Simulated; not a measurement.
Li5NCl2: results and run times by method

The system is a crystal of composition Li5NCl2. A run at the HSE06 level (8 atoms, 6×6×6 k mesh) needed 2.2 min, on 4 threads of an Intel Xeon Platinum 8559C (Emerald Rapids). Every run below took under five minutes.

Cell: 8 atoms, space group R-3m, edges of 9.748 Å, angles of 21.4°, 13.53 Å³ per atom. Single points with forces and stress, run with an electronic-structure code. Settings: no spin polarisation.

Method  Basis        k mesh  Gap (eV)  Pressure (GPa)  Largest force (eV/Å)  Wall time  Hardware                                               Notes
PBE     PAW, 420 eV  8×8×8   2.11      0.9             0.012                 2.1 s      4 threads, Intel Xeon Platinum 8559C (Emerald Rapids)  also bands on a path
r²SCAN  PAW, 500 eV  6×6×6   2.55      0.0             0.001                 5.4 s      2 threads, Arm Neoverse V2
HSE06   PAW, 420 eV  6×6×6   3.12      −0.2            0.062                 2.2 min    4 threads, Intel Xeon Platinum 8559C (Emerald Rapids)  also bands on a path
PBE0    PAW, 420 eV  6×6×6   3.82      −0.3            0.059                 2.2 min    4 threads, Intel Xeon Platinum 8559C (Emerald Rapids)  also bands on a path

No ratio to PBE is drawn for r²SCAN, HSE06 or PBE0, since the runs differ in hardware or settings.

Starting cell: 8 atoms, space group R-3m, edges of 9.826 Å, angles of 21.4°, 13.82 Å³ per atom. Relaxation of cell and atoms, run with an electronic-structure code. Further output: fields on a grid. Settings: plane waves to 500 eV with PAW; an 8×8×8 k mesh; no spin polarisation. r²SCAN took 18 s on 4 threads of an Intel Xeon Platinum 8559C (Emerald Rapids). Result: relaxed volume 13.53 Å³/atom, gap 2.55 eV.

The HSE06 run was launched with:
    dft run input.yaml --threads 4 --pin off --max-ram 5529MiB --backend cpu --events-out ev --progress --plain --runs-dir out

Each time is the wall time of a single run on a host shared with other jobs, which makes it rough. The times of the program are those of a development build of December 2026. Gaps are read on the k mesh, which can miss the band edges. Results belong to these settings; their convergence is not shown here.
